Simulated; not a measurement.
# The cost of calculations on CuIn31O48

The system is a supercell of composition CuIn31O48 with a charge of −1 per cell. A run at the HSE06 level (80 atoms, 1×1×1 shifted k mesh) finished in 94 s, on one NVIDIA H100 GPU and 4 threads of an AMD EPYC 7R13 (Zen 3). Every run below took under five minutes.

Cell: 80 atoms, edges of 10.161 Å, angles of 90°, 13.12 Å³ per atom. Single point with forces, populations and analysis of states, computed with an electronic-structure code. Settings: plane waves to 420 eV with PAW; a 1×1×1 shifted k mesh; spin-polarised; symmetry off. HSE06 took 94 s on one NVIDIA H100 GPU and 4 threads of an AMD EPYC 7R13 (Zen 3). Result: gap 3.09 eV, largest force 0.282 eV/Å, net moment 1.00 μB.

Starting cell: 80 atoms, edges of 10.161 Å, angles of 90°, 13.12 Å³ per atom. Its atoms' positions may differ from those above. Relaxation of the atoms, run with an electronic-structure code. Further output: populations. Settings: plane waves to 420 eV with PAW; a 1×1×1 shifted k mesh; spin-polarised; symmetry off. PBEsol took 13 s on one NVIDIA H100 GPU and 4 threads of an AMD EPYC 7R13 (Zen 3). Result: gap 0.79 eV, net moment 1.00 μB.

The HSE06 run was launched with `dft run in.yaml --threads 4 --pin off --max-ram 42750MiB --runs-dir r --events-out ev --progress --plain --backend cuda --devices 0, --max-vram 37GiB`.

Times are wall-clock times, each measured once on a host shared with other jobs, which makes it rough. Other jobs may have used the GPU too. The times of the program are those of a development build of December 2026. With spin, its times can include a search for a lower state. Gaps lie between the cell's highest filled and lowest empty level on the k mesh. Results belong to these settings; their convergence is not shown here.
